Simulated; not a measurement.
# The cost of calculations on ZrO2

The system is a crystal of composition ZrO2. A relaxation of cell and atoms at the r²SCAN+rVV10 level (6 atoms, 6×6×6 k mesh) finished in 53 s, on 2 threads of an Arm Neoverse V1.

Starting cell: 6 atoms, space group I4/mcm, edges of 4.717 Å, angles of 112.4°, 112.4° and 103.8°, 13.36 Å³ per atom. Relaxation of cell and atoms, run with an electronic-structure code. Settings: plane waves to 500 eV with PAW; a 6×6×6 k mesh; no spin polarisation. r²SCAN+rVV10 took 53 s on 2 threads of an Arm Neoverse V1. Result: relaxed volume 13.26 Å³/atom, gap 2.21 eV.

Starting cell: 6 atoms, space group P1, edges of 4.665, 4.727 and 4.781 Å, angles of 112.8°, 112.5° and 103.8°, 13.33 Å³ per atom. Relaxation of cell and atoms, computed with an electronic-structure code. Settings: plane waves to 420 eV with PAW; a 6×6×6 k mesh; no spin polarisation. PBEsol took 5.5 min on 2 threads of an Arm Neoverse V1. Result: relaxed volume 14.19 Å³/atom, gap 3.90 eV.

The r²SCAN+rVV10 run was launched with `dft run input.yaml --threads 2 --pin off --max-ram 2211MiB --backend cpu --events-out ev --progress --plain --runs-dir out`.

Each time is the wall time of a single run on a shared host, where other jobs can slow it. The program was a development build of December 2026, and later builds may differ in speed. Gaps are read on the k mesh, which can miss the band edges. The results hold for the settings shown, and need not be converged.
